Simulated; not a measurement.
# How long does r²SCAN take for CH4AlF2Si?

CH4AlF2Si has 9 atoms, and is taken here as neutral and with spin multiplicity 2. A run at the r²SCAN-D4/def2-SVP level (98 basis functions) needed 4.2 s, on 2 threads of an Intel Xeon Platinum 8259CL (Cascade Lake). Every run below took under ten seconds.

Neighbour distances include: Al–Si 2.48 Å, Al–F 1.66 to 1.68 Å, Al–C 2.00 Å, Si–H 1.49 Å. Single points, run with an electronic-structure code. Settings: unrestricted. Each run used 2 threads of an Intel Xeon Platinum 8259CL (Cascade Lake).

| Method | Basis | Energy (hartree) | Wall time | Notes |
| --- | --- | --- | --- | --- |
| r²SCAN-D4 | def2-SVP (98 functions) | −771.66280 | 4.2 s | no search from other starts |
| HF | STO-3G (37 functions) | −760.42406 | 0.74 s |  |

No cost ratio is given, since the runs differ in settings.

The r²SCAN-D4/def2-SVP run was launched with `dft run input.yaml --threads 2 --pin off --max-ram 4350MiB --events-out events.jsonl --progress --plain --runs-dir runs`.

Times are wall-clock times, each measured once on a host shared with other jobs, which makes it rough. The times of the program are those of a development build of December 2026. Unless noted, its times include a search for a lower state from other starts. Results belong to these settings; their convergence is not shown here.
